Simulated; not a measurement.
What PBEsol and r²SCAN cost for CaP

The system is a crystal of composition CaP. A relaxation of cell and atoms at the r²SCAN+rVV10 level (4 atoms, 6×6×6 k mesh) took 3.3 min, on 2 threads of an Intel Xeon at 2.5 GHz (Skylake/Cascade Lake). Every run below took under five minutes.

Starting cell: 4 atoms, space group Cmcm, edges of 5.649, 5.649 and 3.795 Å, angles of 90°, 90° and 136.3°, 20.90 Å³ per atom. Relaxation of cell and atoms, run with an electronic-structure code. Further output: fields on a grid. Settings: plane waves to 500 eV with PAW; a 6×6×6 k mesh; no spin polarisation. r²SCAN+rVV10 took 3.3 min on 2 threads of an Intel Xeon at 2.5 GHz (Skylake/Cascade Lake). Result: relaxed volume 21.83 Å³/atom, no gap.

Starting cell: 4 atoms, space group Cmcm, edges of 5.974, 5.974 and 4.353 Å, angles of 90°, 90° and 141.5°, 24.19 Å³ per atom. Relaxation of cell and atoms, run with an electronic-structure code. Settings: plane waves to 420 eV with PAW; a 6×6×6 k mesh; no spin polarisation. PBEsol took 64 s on 2 threads of an Intel Xeon at 2.5 GHz (Skylake/Cascade Lake). Result: relaxed volume 20.90 Å³/atom, no gap.

The r²SCAN+rVV10 run was launched with:
    dft run input.yaml --threads 2 --pin off --max-ram 2211MiB --backend cpu --events-out ev --progress --plain --runs-dir out

Each time is the wall time of a single run on a shared host, where other jobs can slow it. The times of the program are those of a development build of December 2026. The results hold for the settings shown, and need not be converged.
